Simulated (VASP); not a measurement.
What PBE and r²SCAN cost for Cs4I

The system is a crystal of composition Cs4I. A run at the r²SCAN level (5 atoms, 6×6×6 k mesh) needed 17 min in VASP, with 1 MPI rank on an Intel Xeon.

Cell: 5 atoms, space group Pm-3m, edges of 7.834 Å, angles of 90°, 96.16 Å³ per atom. Single points, run with VASP 6.6.1. Settings: a 6×6×6 k mesh; no spin polarisation. Each run used 1 MPI rank on an Intel Xeon.

Method  Basis                   Gap (eV)  Pressure (GPa)  Wall time  Notes
PBE     PAW (Cs_sv, I), 500 eV  none      0.0             4.7 min    also fields on a grid
r²SCAN  PAW (Cs_sv, I), 550 eV  none      0.0             17 min

No ratio is drawn from the two times, since the runs differ in settings. The time of r²SCAN includes a first step with PBE, which took 4.2 min.

Each step of the r²SCAN run was launched with:
    mpirun -np 1 vasp_std > vasp.out

Times are wall-clock times, each measured once on a host shared with other jobs, which makes it rough. Results belong to these settings; their convergence is not shown here.
